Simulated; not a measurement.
# What PBE and CCSD(T) cost for GaAlH4

GaAlH4 has 6 atoms, and is taken here with a charge of +1 and with spin multiplicity 2. A run at the CCSD(T)/def2-TZVPP level (146 basis functions) needed 48 s, on 2 threads of an Arm Neoverse V1. Every run below took under a minute.

Neighbour distances: Ga–Al 2.45 Å, Ga–H 1.59 Å, Al–H 1.58 to 1.71 Å. Single points, run with an electronic-structure code. Settings: unrestricted. Hardware for each run: 2 threads of an Arm Neoverse V1.

| Method | Basis | Energy (hartree) | Correlation energy (hartree) | Wall time | Notes |
| --- | --- | --- | --- | --- | --- |
| PBE-D4 | def2-TZVPP (146 functions) | −2168.89147 | – | 3.8 s |  |
| r²SCAN-D4 | def2-TZVPP (146 functions) | −2169.28446 | – | 8.5 s |  |
| B3LYP-D4 | def2-TZVPP (146 functions) | −2169.41017 | – | 4.1 s |  |
| PBE0-D4 | def2-TZVPP (146 functions) | −2168.95434 | – | 3.3 s |  |
| ωB97M-V | def2-TZVPP (146 functions) | −2169.18401 | – | 14 s |  |
| B2PLYP | def2-TZVPP (146 functions) | −2168.83395 | – | 5.0 s | 14 frozen orbitals |
| MP2 | def2-QZVPP (279 functions) | −2167.74836 | −0.53513 | 14 s | 14 frozen orbitals |
| CCSD(T) | def2-TZVPP (146 functions) | −2167.48841 | −0.32354 | 48 s | 14 frozen orbitals |

No ratio to PBE-D4/def2-TZVPP is drawn for the higher levels, because of different settings or searches for a lower state.

The CCSD(T)/def2-TZVPP run was launched with `dft run in.yaml --threads 2 --pin off --events-out ev --progress --plain --max-ram 4352MiB`.

Each time is the wall time of a single run on a host shared with other jobs, which makes it rough. The program was a development build of December 2026, and later builds may differ in speed. Unless noted, its times include a search for a lower state from other starts. The results hold for the settings shown, and need not be converged.
